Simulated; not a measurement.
# How long does HSE06 take for Mg64O64F?

The system is a supercell of composition Mg64O64F with a charge of −1 per cell. A run at the HSE06 level (129 atoms, 1×1×1 k mesh) finished in 24 s, on one NVIDIA H100 GPU and 4 threads of an AMD EPYC 7R13 (Zen 3). Every run below took under a minute.

Cell: 129 atoms, edges of 12.033 Å, angles of 60°, 9.55 Å³ per atom. Single points with forces, computed with an electronic-structure code. Settings: no spin polarisation. Each one ran with one NVIDIA H100 GPU and 4 threads of an AMD EPYC 7R13 (Zen 3).

| Method | Basis | k mesh | Gap (eV) | Largest force (eV/Å) | Wall time |
| --- | --- | --- | --- | --- | --- |
| PBE | PAW (an earlier set), 420 eV | 1×1×1 shifted | 4.04 | 0.015 | 9.9 s |
| r²SCAN | PAW (an earlier set), 500 eV | 1×1×1 | 4.63 | 0.098 | 4.1 s |
| HSE06 | PAW (an earlier set), 420 eV | 1×1×1 | 5.57 | 0.072 | 24 s |

No ratio to PBE is drawn for r²SCAN or HSE06, since the runs differ in settings.

Each time is the wall time of a single run on a shared host, where other jobs can slow it. Other jobs may have used the GPU too. The times of the program are those of a development build of December 2026. Gaps lie between the cell's highest filled and lowest empty level on the k mesh. The results hold for the settings shown, and need not be converged.
